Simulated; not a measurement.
The cost of calculations on WCl12

The system is a slab of composition WCl12. A run at the r²SCAN level (13 atoms, 6×6×1 k mesh) needed 61 s, on 2 threads of an Arm Neoverse V1.

Cell: 13 atoms, edges of 6.123, 6.123 and 23.522 Å, angles of 90°, 90° and 120°. Single points with forces and stress, run with an electronic-structure code. Settings: a 6×6×1 k mesh; no spin polarisation. Each one ran with 2 threads of an Arm Neoverse V1.

Method      Basis        Gap (eV)  Largest force (eV/Å)  Wall time
PBE-D3(BJ)  PAW, 420 eV  none      0.481                 15 s
PBEsol      PAW, 420 eV  none      0.544                 20 s
r²SCAN      PAW, 500 eV  none      0.526                 61 s

No ratio to PBE-D3(BJ) is drawn for r²SCAN, since the runs differ in settings.

The r²SCAN run was launched with:
    dft run input.yaml --threads 2 --pin off --max-ram 5632MiB --backend cpu --events-out ev --progress --plain --runs-dir out

Times are wall-clock times, each measured once on a shared host, where other jobs can slow it. The times of the program are those of a development build of December 2026. The results hold for the settings shown, and need not be converged.
